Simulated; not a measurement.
# What r²SCAN and CCSD(T) cost for BSi2H6OCl

BSi2H6OCl (SMILES [SiH3]OB([SiH3])Cl) has 11 atoms, and is taken here as neutral and with spin multiplicity 1. A run at the CCSD(T)/def2-SVP level (112 basis functions) needed 9.0 s, on 2 threads of an Intel Xeon Platinum 8488C (Sapphire Rapids). Every run below took under ten seconds.

Neighbour distances include: B–Cl 1.80 Å, Si–O 1.70 Å, B–Si 2.03 Å, B–O 1.34 Å. Single points, computed with an electronic-structure code. Each one ran with 2 threads of an Intel Xeon Platinum 8488C (Sapphire Rapids).

| Method | Basis | Energy (hartree) | Correlation energy (hartree) | Wall time | Notes |
| --- | --- | --- | --- | --- | --- |
| MP2 | def2-TZVPP (272 functions) | −1141.37746 | −0.76987 | 8.7 s | 17 frozen orbitals |
| CCSD(T) | def2-SVP (112 functions) | −1140.80020 | −0.67852 | 9.0 s | 17 frozen orbitals |

No ratio is drawn from the two times, since the runs differ in settings.

Another geometry was used too. Neighbour distances include: B–Cl 1.76 Å, Si–O 1.63 Å, B–Si 1.98 Å, B–O 1.31 Å. Single point, computed with an electronic-structure code. Settings: def2-SVP (112 functions); no search from other starts. r²SCAN-D4 took 1.5 s on 2 threads of an Intel Xeon Platinum 8488C (Sapphire Rapids). Result: energy −1142.42531 hartree, HOMO–LUMO gap 5.39 eV.

The CCSD(T)/def2-SVP run was launched with `dft run input.yaml --threads 2 --pin off --max-ram 4350MiB --events-out events.jsonl --progress --plain --runs-dir runs`.

Each time is the wall time of a single run on a host shared with other jobs, which makes it rough. The program was a development build of December 2026, and later builds may differ in speed. Unless noted, its times include a search for a lower state from other starts. Results belong to these settings; their convergence is not shown here.
